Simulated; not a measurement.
# C10H16CoN2O2S2: results and run times by method

C10H16CoN2O2S2 has 33 atoms, and is taken here with a charge of −1 and with spin multiplicity 1. A run at the PBE0-D4/def2-TZVP level (649 basis functions) finished in 6.5 s, on one NVIDIA H100 GPU and 2 threads of an AMD EPYC 7R13 (Zen 3).

Neighbour distances include: Co–O 1.99 Å, Co–N 1.81 Å, C–S 1.61 Å, C–O 1.46 to 1.47 Å. Single points, run with an electronic-structure code. Hardware for each run: one NVIDIA H100 GPU and 2 threads of an AMD EPYC 7R13 (Zen 3).

| Method | Basis | Energy (hartree) | HOMO–LUMO gap (eV) | Wall time | Notes |
| --- | --- | --- | --- | --- | --- |
| BLYP-D4 | def2-TZVP (649 functions) | −2830.12313 | 1.06 | 10 s | no search from other starts; density fitting; started from an earlier run |
| PBE-D4 | def2-TZVP (649 functions) | −2828.87144 | 0.97 | 4.7 s | no search from other starts; density fitting; started from an earlier run |
| B97M-V | def2-TZVP (649 functions) | −2829.63939 | 1.68 | 20 s | no search from other starts; density fitting; started from an earlier run |
| r²SCAN-D4 | def2-TZVP (649 functions) | −2829.77657 | 1.45 | 8.0 s | no search from other starts; density fitting; started from an earlier run |
| PBE0-D4 | def2-TZVP (649 functions) | −2828.93502 | 3.65 | 6.5 s | no search from other starts; density fitting |
| r²SCANh-D4 | def2-TZVP (649 functions) | −2829.70485 | 2.83 | 16 s | no search from other starts; density fitting; started from an earlier run |
| B2GP-PLYP | 6-31G (211 functions) | −2827.39668 | – | 24 s | 29 frozen orbitals; also forces |

No ratio to PBE-D4/def2-TZVP is drawn for the higher levels, because of different settings or a start from an earlier run. The highest filled level lies above zero in at least one run, where the extra charge is then held only by the finite basis.

The PBE0-D4/def2-TZVP run was launched with `dft run in.yaml --threads 2 --pin off --events-out ev --progress --plain --max-ram 32768MiB --backend cuda --devices 0, --max-vram 18GiB`.

Each time is the wall time of a single run on a host shared with other jobs, which makes it rough. Other jobs may have used the GPU too. The program was a development build of December 2026, and later builds may differ in speed. Unless noted, its times include a search for a lower state from other starts. Results belong to these settings; their convergence is not shown here.
